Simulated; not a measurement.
# How long does r²SCAN take for AlSiH5O2?

AlSiH5O2 has 9 atoms, and is taken here as neutral and with spin multiplicity 1. A run at the r²SCAN-D4/def2-SVP level (89 basis functions) took 3.9 s, on 1 thread of an Arm Neoverse N1. Every run below took under ten seconds.

Neighbour distances include: Al–Si 2.42 Å, Si–O 1.51 Å, Al–O 1.65 Å, Si–H 1.51 Å. No bond of normal length joins AlSiH3O2, H and H, which come within 0.83 Å. Single points, run with an electronic-structure code. Hardware for each run: 1 thread of an Arm Neoverse N1.

| Method | Basis | Energy (hartree) | Wall time | Notes |
| --- | --- | --- | --- | --- |
| r²SCAN-D4 | def2-SVP (89 functions) | −684.94273 | 3.9 s | no search from other starts |
| HF | STO-3G (33 functions) | −675.06373 | 0.30 s |  |

No ratio is drawn from the two times, since the runs differ in settings.

The r²SCAN-D4/def2-SVP run was launched with `dft run input.yaml --threads 1 --pin off --max-ram 2610MiB --events-out events.jsonl --progress --plain --runs-dir runs`.

Each time is the wall time of a single run on a host shared with other jobs, which makes it rough. The program was a development build of December 2026, and later builds may differ in speed. Unless noted, its times include a search for a lower state from other starts. The results hold for the settings shown, and need not be converged.
